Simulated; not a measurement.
# How long does CCSD(T) take for Rb2H2?

Rb2H2 has 4 atoms, and is taken here with a charge of −1 and with spin multiplicity 2. A run at the CCSD(T)/def2-TZVPD level (84 basis functions) finished in 5.5 s, on 4 threads of an Intel Xeon at 2.8 GHz, building on an earlier run.

Neighbour distances: Rb–Rb 3.94 Å, Rb–H 2.66 Å. Single points, run with an electronic-structure code. Settings: def2-TZVPD (84 functions); unrestricted; core potential. Each run used 4 threads of an Intel Xeon at 2.8 GHz.

| Method | Energy (hartree) | Correlation energy (hartree) | Wall time | Notes |
| --- | --- | --- | --- | --- |
| PBE-D4 | −49.35712 | – | 1.2 s | no search from other starts; started from an earlier run |
| r²SCAN-D4 | −49.37714 | – | 2.2 s | no search from other starts; started from an earlier run |
| PBE0-D4 | −49.35295 | – | 8.0 s |  |
| CCSD(T) | −48.92226 | −0.21840 | 5.5 s | no frozen orbitals; no search from other starts; started from an earlier run |

No ratio to PBE-D4 is drawn for r²SCAN-D4, PBE0-D4 or CCSD(T), because of different settings or a start from an earlier run. The highest filled level lies above zero in at least one run, where the extra charge is then held only by the finite basis. The T1 diagnostic reaches 0.093, so coupled cluster is less dependable here than usual.

The CCSD(T) run was launched with `dft run in.yaml --threads 4 --pin off --events-out ev --progress --plain --max-ram 3916MiB`.

Times are wall-clock times, each measured once on a shared host, where other jobs can slow it. The program was a development build of December 2026, and later builds may differ in speed. Unless noted, its times include a search for a lower state from other starts. Results belong to these settings; their convergence is not shown here.
